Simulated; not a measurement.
# The cost of calculations on GaSiH2ClF2

GaSiH2ClF2 has 7 atoms, and is taken here as neutral and with spin multiplicity 1. A run at the r²SCAN-D4/def2-SVP level (106 basis functions) took 2.0 s, on 2 threads of an Intel Xeon Platinum 8259CL (Cascade Lake).

Neighbour distances: Ga–F 1.87 Å, Si–Cl 2.03 Å, Si–F 1.61 Å, Si–H 1.45 Å. No bond of normal length joins SiH2ClF and GaF, which come within 2.80 Å. Single points, computed with an electronic-structure code. Each run used 2 threads of an Intel Xeon Platinum 8259CL (Cascade Lake).
- r²SCAN-D4 (def2-SVP, 106 functions; no search from other starts): 2.0 s; energy −2874.80177 hartree, HOMO–LUMO gap 4.79 eV
- HF (STO-3G, 48 functions): 2.6 s; energy −2838.31321 hartree

No ratio is drawn from the two times, since the runs differ in settings.

The r²SCAN-D4/def2-SVP run was launched with `dft run input.yaml --threads 2 --pin off --max-ram 4350MiB --events-out events.jsonl --progress --plain --runs-dir runs`.

Times are wall-clock times, each measured once on a shared host, where other jobs can slow it. The program was a development build of December 2026, and later builds may differ in speed. Unless noted, its times include a search for a lower state from other starts. The results hold for the settings shown, and need not be converged.
